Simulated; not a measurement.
# C2H10N2Si2: results and run times by method

C2H10N2Si2 (SMILES N[SiH]1CC[SiH2]N1) has 16 atoms, and is taken here as neutral and with spin multiplicity 1. A run at the CCSD(T)/def2-SVP level (142 basis functions) finished in 14 s, on 4 threads of an Arm Neoverse V2.

Neighbour distances include: Si–N 1.73 to 1.75 Å, Si–C 1.89 Å, C–C 1.55 Å, Si–H 1.50 Å. Single points, computed with an electronic-structure code. Each run used 4 threads of an Arm Neoverse V2.
- MP2 (def2-TZVPP, 348 functions; 14 frozen orbitals): 6.3 s; energy −769.54158 hartree, correlation energy −1.01209 hartree
- CCSD(T) (def2-SVP, 142 functions; 14 frozen orbitals): 14 s; energy −769.00341 hartree, correlation energy −0.90752 hartree

No ratio is drawn from the two times, since the runs differ in settings.

Another geometry was used too. Neighbour distances include: Si–N 1.72 to 1.74 Å, Si–C 1.90 Å, C–C 1.53 Å, Si–H 1.46 to 1.47 Å. Single point, computed with an electronic-structure code. Settings: def2-SVP (142 functions); no search from other starts. r²SCAN-D4 took 1.6 s on 4 threads of an Arm Neoverse V2. Result: energy −770.32310 hartree.

The CCSD(T)/def2-SVP run was launched with `dft run input.yaml --threads 4 --pin off --max-ram 7830MiB --events-out events.jsonl --progress --plain --runs-dir runs`.

Each time is the wall time of a single run on a shared host, where other jobs can slow it. The times of the program are those of a development build of December 2026. Unless noted, its times include a search for a lower state from other starts. The results hold for the settings shown, and need not be converged.
